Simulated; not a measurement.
# How long does PBE0 take for C3AlN3?

C3AlN3 has 7 atoms, and is taken here with a charge of +1 and with spin multiplicity 2. A run at the PBE0-D4/def2-TZVP level (223 basis functions) took 25 s, on 4 threads of an Arm Neoverse V1. Every run below took under a minute.

Neighbour distances: Al–C 1.92 Å, C–N 1.18 Å. Single points, computed with an electronic-structure code. Settings: def2-TZVP (223 functions); unrestricted; no search from other starts. Hardware for each run: 4 threads of an Arm Neoverse V1.

| Method | Energy (hartree) | Wall time | Notes |
| --- | --- | --- | --- |
| PBE-D4 | −520.20955 | 17 s | started from an earlier run |
| revPBE-D4 | −520.56466 | 15 s | started from an earlier run |
| PBE0-D4 | −520.19503 | 25 s |  |

No ratio to PBE-D4 is drawn for PBE0-D4, since the runs differ in settings.

The PBE0-D4 run was launched with `dft run in.yaml --threads 4 --pin off --events-out ev --progress --plain --max-ram 4787MiB`.

Each time is the wall time of a single run on a shared host, where other jobs can slow it. The times of the program are those of a development build of December 2026. The results hold for the settings shown, and need not be converged.
